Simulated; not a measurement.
The cost of calculations on C3H4Cl3InN2

C3H4Cl3InN2 has 13 atoms, and is taken here as neutral and with spin multiplicity 3, which need not be its ground state. A run at the PBE0-D4/def2-TZVP level (340 basis functions) took 80 s, on 4 threads of an Intel Xeon at 2.5 GHz.

Neighbour distances include: In–Cl 2.36 to 2.42 Å, In–N 2.28 Å, N–N 1.34 Å, C–N 1.35 Å. Single points, computed with an electronic-structure code. Settings: def2-TZVP (340 functions); unrestricted; no search from other starts; core potential. Hardware for each run: 4 threads of an Intel Xeon at 2.5 GHz.

Method     Energy (hartree)  Wall time  Notes
PBE-D4     −1796.27667       66 s       started from an earlier run
r²SCAN-D4  −1796.96402       49 s       started from an earlier run
PBE0-D4    −1796.39805       80 s

No ratio to PBE-D4 is drawn for r²SCAN-D4 or PBE0-D4, because of different settings or a start from an earlier run.

The PBE0-D4 run was launched with:
    dft run in.yaml --threads 4 --pin off --events-out ev --progress --plain --max-ram 4787MiB

Times are wall-clock times, each measured once on a host shared with other jobs, which makes it rough. The times of the program are those of a development build of December 2026. Results belong to these settings; their convergence is not shown here.
